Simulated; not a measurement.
# C3H5F3O2: results and run times by method

C3H5F3O2 (SMILES OCCOC(F)(F)F) has 13 atoms, and is taken here as neutral and with spin multiplicity 3, which need not be its ground state. A run at the PBE0/def2-SVPD level (215 basis functions) took 9.6 s, on 4 threads of an Arm Neoverse V2. Every run below took under ten seconds.

Neighbour distances include: C–F 1.34 to 1.36 Å, C–O 1.35 to 1.45 Å, C–C 1.52 Å, O–H 0.98 Å. Single point, computed with an electronic-structure code. Settings: def2-SVPD (215 functions); unrestricted. PBE0 took 9.6 s on 4 threads of an Arm Neoverse V2. Result: energy −566.08013 hartree.

Another geometry was used too. Neighbour distances include: C–F 1.33 to 1.35 Å, C–O 1.32 to 1.45 Å, C–C 1.53 Å, O–H 0.96 Å. Single point, computed with an electronic-structure code. Settings: def2-SVP (137 functions); unrestricted; no search from other starts. r²SCAN-D4 took 3.6 s on 4 threads of an Arm Neoverse V2. Result: energy −566.33372 hartree.

The PBE0/def2-SVPD run was launched with `dft run input.yaml --threads 4 --pin off --max-ram 7830MiB --events-out events.jsonl --progress --plain --runs-dir runs`.

Times are wall-clock times, each measured once on a host shared with other jobs, which makes it rough. The program was a development build of December 2026, and later builds may differ in speed. Unless noted, its times include a search for a lower state from other starts. The results hold for the settings shown, and need not be converged.
